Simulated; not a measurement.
# How long does CCSD(T) take for C2H9BGaN?

C2H9BGaN (SMILES B[CH2][GaH][CH2]N) has 14 atoms, and is taken here as neutral and with spin multiplicity 1. A run at the CCSD(T)/def2-SVP level (133 basis functions) needed 26 s, on 2 threads of an Intel Xeon Platinum 8259CL (Cascade Lake).

Neighbour distances include: Ga–C 2.01 to 2.04 Å, C–N 1.46 Å, B–C 1.52 Å, Ga–H 1.59 Å. Single points, computed with an electronic-structure code. Each run used 2 threads of an Intel Xeon Platinum 8259CL (Cascade Lake).

| Method | Basis | Energy (hartree) | Correlation energy (hartree) | Wall time | Notes |
| --- | --- | --- | --- | --- | --- |
| MP2 | def2-TZVPP (298 functions) | −2084.28577 | −0.90670 | 12 s | 13 frozen orbitals |
| CCSD(T) | def2-SVP (133 functions) | −2083.78915 | −0.83802 | 26 s | 13 frozen orbitals |

No ratio is drawn from the two times, since the runs differ in settings.

Another geometry was used too. Neighbour distances include: Ga–C 2.09 to 2.11 Å, C–N 1.45 Å, B–C 1.53 Å, Ga–H 1.64 Å. Single point, run with an electronic-structure code. Settings: def2-SVP (133 functions); no search from other starts. r²SCAN-D4 took 2.9 s on 2 threads of an Intel Xeon Platinum 8259CL (Cascade Lake). Result: energy −2085.55894 hartree, HOMO–LUMO gap 2.62 eV.

The CCSD(T)/def2-SVP run was launched with `dft run input.yaml --threads 2 --pin off --max-ram 5220MiB --events-out events.jsonl --progress --plain --runs-dir runs`.

Times are wall-clock times, each measured once on a shared host, where other jobs can slow it. The program was a development build of December 2026, and later builds may differ in speed. Unless noted, its times include a search for a lower state from other starts. Results belong to these settings; their convergence is not shown here.
